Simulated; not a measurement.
# CH4FGa at 3 levels of theory: results, times and hardware

CH4FGa has 7 atoms, and is taken here as neutral and with spin multiplicity 1. A geometry optimisation at the PBE0-D4/def2-TZVP level (134 basis functions) needed 22 s, on 2 threads of an AMD EPYC 7R13 (Zen 3). Every run below took under a minute.

Neighbour distances include: Ga–F 2.20 Å, Ga–C 2.01 Å, C–F 1.48 Å, Ga–H 1.55 to 1.56 Å. Single points, computed with an electronic-structure code. Each run used 1 thread of an Intel Xeon at 2.5 GHz (Skylake/Cascade Lake).
- r²SCAN-D4 (def2-SVP, 80 functions; no search from other starts): 3.9 s; energy −2064.72655 hartree
- HF (STO-3G, 32 functions): 0.79 s; energy −2038.60428 hartree

No cost ratio is given, since the runs differ in settings.

Neighbour distances at the start include: Ga–F 2.20 Å, Ga–C 2.01 Å, C–F 1.48 Å, Ga–H 1.56 Å. Geometry optimisation, run with an electronic-structure code. Settings: def2-TZVP (134 functions). PBE0-D4 took 22 s on 2 threads of an AMD EPYC 7R13 (Zen 3). Result: energy −2064.82679 hartree, dipole 1.72 D.

The PBE0-D4/def2-TZVP run was launched with `dft run in.yaml --threads 2 --pin off --events-out ev --progress --plain --max-ram 32768MiB --backend cpu`.

Times are wall-clock times, each measured once on a host shared with other jobs, which makes it rough. The program was a development build of December 2026, and later builds may differ in speed. Unless noted, its times include a search for a lower state from other starts. Results belong to these settings; their convergence is not shown here.
